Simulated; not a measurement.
# InGeSiF2: results and run times by method

InGeSiF2 (SMILES F[Si]1=[Ge]([F])[In]1) has 5 atoms, and is taken here as neutral and with spin multiplicity 2. A run at the CCSD(T)/def2-SVP level (104 basis functions) needed 26 s, on 2 threads of an Intel Xeon 6975P-C (Granite Rapids). Every run below took under a minute.

Neighbour distances include: In–Ge 2.77 Å, In–Si 2.67 Å, Ge–Si 2.28 Å, Ge–F 1.75 Å. Single points, run with an electronic-structure code. Settings: unrestricted; core potential. Each one ran with 2 threads of an Intel Xeon 6975P-C (Granite Rapids).

| Method | Basis | Energy (hartree) | Correlation energy (hartree) | Dipole (D) | Wall time | Notes |
| --- | --- | --- | --- | --- | --- | --- |
| PBE0 | def2-TZVPD (233 functions) | −2755.92219 | – | 3.96 | 21 s | also forces |
| MP2 | def2-TZVPP (202 functions) | −2753.65587 | −1.11856 | – | 46 s | 20 frozen orbitals |
| CCSD(T) | def2-SVP (104 functions) | −2752.68518 | −0.78664 | – | 26 s | 20 frozen orbitals |

No ratio to PBE0/def2-TZVPD is drawn for MP2/def2-TZVPP or CCSD(T)/def2-SVP, since the runs differ in settings.

The CCSD(T)/def2-SVP run was launched with `dft run input.yaml --threads 2 --pin off --max-ram 4350MiB --events-out events.jsonl --progress --plain --runs-dir runs`.

Times are wall-clock times, each measured once on a host shared with other jobs, which makes it rough. The times of the program are those of a development build of December 2026. Unless noted, its times include a search for a lower state from other starts. The results hold for the settings shown, and need not be converged.
